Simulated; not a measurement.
# The cost of calculations on C5H3BrOSe

C5H3BrOSe (SMILES O=c1cc[se]c(Br)c1) has 11 atoms, and is taken here as neutral and with spin multiplicity 1. A run at the CCSD(T)/def2-SVP level (163 basis functions) took 99 s, on 4 threads of an Arm Neoverse V1.

Neighbour distances include: C–Br 1.90 Å, C–Se 1.88 to 1.89 Å, C–O 1.22 Å, C–C 1.35 to 1.48 Å. Single points, computed with an electronic-structure code. Hardware for each run: 4 threads of an Arm Neoverse V1.
- MP2 (def2-TZVPP, 324 functions; 24 frozen orbitals): 18 s; energy −5239.81580 hartree, correlation energy −1.55295 hartree
- CCSD(T) (def2-SVP, 163 functions; 24 frozen orbitals): 99 s; energy −5238.70356 hartree, correlation energy −1.36141 hartree

No ratio is drawn from the two times, since the runs differ in settings.

Another geometry was used too. Neighbour distances include: C–Br 1.91 Å, C–Se 1.87 Å, C–O 1.22 Å, C–C 1.34 to 1.47 Å. Single point, computed with an electronic-structure code. Settings: def2-SVP (163 functions); no search from other starts. r²SCAN-D4 took 2.9 s on 4 threads of an Arm Neoverse V1. Result: energy −5242.27886 hartree.

The CCSD(T)/def2-SVP run was launched with `dft run input.yaml --threads 4 --pin off --max-ram 7830MiB --events-out events.jsonl --progress --plain --runs-dir runs`.

Each time is the wall time of a single run on a shared host, where other jobs can slow it. The program was a development build of December 2026, and later builds may differ in speed. Unless noted, its times include a search for a lower state from other starts. Results belong to these settings; their convergence is not shown here.
